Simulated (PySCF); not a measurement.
# The cost of calculations on C3H11InS

C3H11InS has 16 atoms, and is taken here as neutral and with spin multiplicity 1. A run at the CCSD(T)/def2-SVP level (141 basis functions) finished in 1.7 min in PySCF, on 8 threads of an Intel Xeon Platinum 8488C (Sapphire Rapids). Every run below took under five minutes.

Neighbour distances include: In–S 2.72 Å, In–C 2.14 to 2.36 Å, In–H 2.10 Å, S–H 1.34 to 1.58 Å. The geometry comes from a search for a transition state. Single points, run with PySCF 2.14.0. Settings: density fitting; core potential. Hardware for each run: 8 threads of an Intel Xeon Platinum 8488C (Sapphire Rapids).

| Method | Basis | Energy (hartree) | Correlation energy (hartree) | HOMO–LUMO gap (eV) | Dipole (D) | Wall time | Notes |
| --- | --- | --- | --- | --- | --- | --- | --- |
| PBE-D4 | def2-TZVPP (339 functions) | −708.95334 | – | 4.77 | 1.57 | 18 s |  |
| SVWN5 | def2-TZVPP (339 functions) | −706.44654 | – | 4.76 | 1.58 | 14 s |  |
| r²SCAN-D4 | def2-TZVPP (339 functions) | −709.26201 | – | 5.36 | 1.65 | 30 s |  |
| B3LYP-D4 | def2-TZVPP (339 functions) | −709.40588 | – | 6.09 | 1.60 | 15 s |  |
| PBE0-D4 | def2-TZVPP (339 functions) | −709.00678 | – | 6.61 | 1.63 | 15 s |  |
| ωB97M-V | def2-TZVPP (339 functions) | −709.12094 | – | 9.84 | 1.56 | 55 s |  |
| PBE-QIDH | def2-TZVPP (339 functions) | −708.69172 | – | – | – | 17 s | 12 frozen orbitals |
| MP2 | def2-TZVPP (339 functions) | −707.80548 | −1.06647 | – | – | 6.3 s | 12 frozen orbitals |
| CCSD(T) | def2-SVP (141 functions) | −707.26180 | −0.80346 | – | – | 1.7 min | 12 frozen orbitals |

With matching settings and hardware, r²SCAN-D4/def2-TZVPP took about 1.7 times as long as PBE-D4/def2-TZVPP, ωB97M-V/def2-TZVPP about 3.0 times and PBE-QIDH/def2-TZVPP about 0.90 times. A ratio under one can come from fewer iterations or a quieter host. No ratio to PBE-D4/def2-TZVPP is drawn for MP2/def2-TZVPP or CCSD(T)/def2-SVP, because of different settings or possibly different loads on the hosts.

The CCSD(T)/def2-SVP run was launched with `python input.py`.

Each time is the wall time of a single run on a host shared with other jobs, which makes it rough. The results hold for the settings shown, and need not be converged.
